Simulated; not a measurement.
Timings for C8H6BF3Se: HF and r²SCAN

C8H6BF3Se (SMILES FCC#CC1=CB[Se]C1=CC(F)F) has 19 atoms, and is taken here as neutral and with spin multiplicity 1. A run at the r²SCAN-D4/def2-SVP level (230 basis functions) took 3.6 s, on 8 threads of an Arm Neoverse V1. Every run below took under ten seconds.

Neighbour distances include: C–Se 1.94 Å, B–Se 1.90 Å, C–F 1.35 to 1.38 Å, C–C 1.21 to 1.50 Å. Single points, run with an electronic-structure code. Each run used 8 threads of an Arm Neoverse V1.

Method     Basis                     Energy (hartree)  Wall time  Notes
r²SCAN-D4  def2-SVP (230 functions)  −3033.21969       3.6 s      no search from other starts
HF         STO-3G (84 functions)     −2994.68468       0.52 s

No cost ratio is given, since the runs differ in settings.

The r²SCAN-D4/def2-SVP run was launched with:
    dft run input.yaml --threads 8 --pin off --max-ram 13920MiB --events-out events.jsonl --progress --plain --runs-dir runs

Times are wall-clock times, each measured once on a host shared with other jobs, which makes it rough. The times of the program are those of a development build of December 2026. Unless noted, its times include a search for a lower state from other starts. The results hold for the settings shown, and need not be converged.
